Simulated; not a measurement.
# What PBE and r²SCAN cost for TaCu2

The system is a crystal of composition TaCu2. A run at the r²SCAN level (3 atoms, 12×12×14 k mesh) needed 13 s, on 1 thread of an Intel Xeon 6975P-C (Granite Rapids).

Cell: 3 atoms, space group P6/mmm, edges of 4.276, 4.276 and 2.635 Å, angles of 90°, 90° and 120°, 13.91 Å³ per atom. Single points with forces and stress, computed with an electronic-structure code. Settings: a 12×12×14 k mesh; no spin polarisation. Each one ran with 1 thread of an Intel Xeon 6975P-C (Granite Rapids).
- PBE (plane waves to 420 eV with PAW; also bands on a path, DOS, Bader charges, populations and fields on a grid): 30 s; no gap, pressure 0.0 GPa
- r²SCAN (plane waves to 500 eV with PAW): 13 s; no gap, pressure −5.3 GPa

No cost ratio is given, since the runs differ in settings.

Starting cell: 3 atoms, space group P6/mmm, edges of 4.647, 4.647 and 2.735 Å, angles of 90°, 90° and 120°, 17.05 Å³ per atom. Relaxation of cell and atoms, computed with an electronic-structure code. Settings: plane waves to 500 eV with PAW; a 6×6×8 k mesh; no spin polarisation. r²SCAN took 23 s on 1 thread of an Intel Xeon 6975P-C (Granite Rapids). Result: relaxed volume 13.45 Å³/atom, no gap.

The r²SCAN (single point) run was launched with `dft run input.yaml --threads 1 --pin off --max-ram 2560MiB --backend cpu --events-out ev --progress --plain --runs-dir out`.

Each time is the wall time of a single run on a shared host, where other jobs can slow it. The program was a development build of December 2026, and later builds may differ in speed. The results hold for the settings shown, and need not be converged.
